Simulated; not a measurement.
How long does r²SCAN take for Si2PH2F?

Si2PH2F has 6 atoms, and is taken here with a charge of +1 and with spin multiplicity 2. A run at the r²SCAN-D4/def2-SVP level (78 basis functions) finished in 4.2 s, on 1 thread of an Intel Xeon at 2.7 GHz.

Neighbour distances: Si–P 2.25 Å, Si–Si 2.29 Å, Si–F 1.63 Å, P–H 1.40 to 1.41 Å. Single points, computed with an electronic-structure code. Settings: unrestricted. Hardware for each run: 1 thread of an Intel Xeon at 2.7 GHz.

Method     Basis                    Energy (hartree)  Wall time  Notes
r²SCAN-D4  def2-SVP (78 functions)  −1020.56497       4.2 s      no search from other starts
HF         STO-3G (34 functions)    −1007.09680       1.8 s

No ratio is drawn from the two times, since the runs differ in settings.

The r²SCAN-D4/def2-SVP run was launched with:
    dft run input.yaml --threads 1 --pin off --max-ram 2610MiB --events-out events.jsonl --progress --plain --runs-dir runs

Times are wall-clock times, each measured once on a shared host, where other jobs can slow it. The times of the program are those of a development build of December 2026. Unless noted, its times include a search for a lower state from other starts. The results hold for the settings shown, and need not be converged.
